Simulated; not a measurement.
# ScHfSi2: results and run times by method

The system is a crystal of composition ScHfSi2. A run at the revPBE0 level (4 atoms, 6×6×6 k mesh) finished in 3.5 min, on 4 threads of an Arm Neoverse V2. Every run below took under five minutes.

Cell: 4 atoms, space group Amm2, edges of 3.697, 5.268 and 5.268 Å, angles of 42.7°, 90° and 90°, 17.40 Å³ per atom. Single points with forces, stress, populations and fields on a grid, run with an electronic-structure code. Settings: a 6×6×6 k mesh; no spin polarisation. Hardware for each run: 4 threads of an Arm Neoverse V2.
- PBE (plane waves to 420 eV with PAW): 3.1 s; no gap, pressure 1.2 GPa, largest force 0.013 eV/Å
- revPBE0 (plane waves to 420 eV with PAW; also DOS): 3.5 min; no gap, pressure 1.1 GPa, largest force 0.036 eV/Å
- r²SCAN50 (plane waves to 500 eV with PAW; also DOS): 3.4 min; no gap, pressure −1.8 GPa, largest force 0.079 eV/Å

No ratio to PBE is drawn for revPBE0 or r²SCAN50, since the runs differ in settings.

The revPBE0 run was launched with `dft run input.yaml --threads 4 --pin off --max-ram 8192MiB --backend cpu --events-out ev --progress --plain --runs-dir out`.

Each time is the wall time of a single run on a shared host, where other jobs can slow it. The program was a development build of December 2026, and later builds may differ in speed. Results belong to these settings; their convergence is not shown here.
